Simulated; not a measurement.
Timings for Zn2SbO4: PBE and r²SCAN

The system is a crystal of composition Zn2SbO4. A run at the r²SCAN level (14 atoms, 6×6×6 k mesh) finished in 32 s, on 1 thread of an Intel Xeon Platinum 8488C (Sapphire Rapids).

Cell: 14 atoms, space group Fd-3m, edges of 6.260 Å, angles of 60°, 12.39 Å³ per atom. Single points with forces and stress, run with an electronic-structure code. Settings: no spin polarisation. Hardware for each run: 1 thread of an Intel Xeon Platinum 8488C (Sapphire Rapids).

Method  Basis        k mesh  Gap (eV)  Pressure (GPa)  Largest force (eV/Å)  Wall time
PBE     PAW, 420 eV  4×4×4   none      0.0             0.013                 9.7 s
r²SCAN  PAW, 500 eV  6×6×6   none      −6.1            0.112                 32 s

No ratio is drawn from the two times, since the runs differ in settings.

The r²SCAN run was launched with:
    dft run input.yaml --threads 1 --pin off --max-ram 2560MiB --backend cpu --events-out ev --progress --plain --runs-dir out

Each time is the wall time of a single run on a shared host, where other jobs can slow it. The times of the program are those of a development build of December 2026. The results hold for the settings shown, and need not be converged.
